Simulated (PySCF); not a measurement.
The cost of calculations on C4H12BiF

C4H12BiF has 18 atoms, and is taken here as neutral and with spin multiplicity 1. A run at the CAM-B3LYP level (156 basis functions) finished in 37 s in PySCF, on 4 threads of an AMD EPYC (Zen 3), building on an earlier run. Every run below took under a minute.

Neighbour distances: Bi–F 2.13 Å, C–Bi 2.28 Å, C–H 1.10 Å. Single points with forces, computed with PySCF 2.14.0. Settings: Bi def2-SVP with ECP60, C def2-SVP, H def2-SVP, F def2-SVP (156 functions); density fitting; started from an earlier run. Each run used 4 threads of an AMD EPYC (Zen 3).

Method     Energy (hartree)  HOMO–LUMO gap (eV)  Dipole (D)  Wall time
TPSS       −473.82002        3.35                3.40        40 s
HF         −471.11980        11.06               4.20        8.9 s
CAM-B3LYP  −473.66277        7.32                3.68        37 s
ωB97X      −473.79865        9.27                3.69        30 s

No ratio to TPSS is drawn for CAM-B3LYP or ωB97X, because of a start from an earlier run.

The CAM-B3LYP run was launched with:
    OMP_NUM_THREADS=4 python run.py

Each time is the wall time of a single run on a shared host, where other jobs can slow it. Results belong to these settings; their convergence is not shown here.
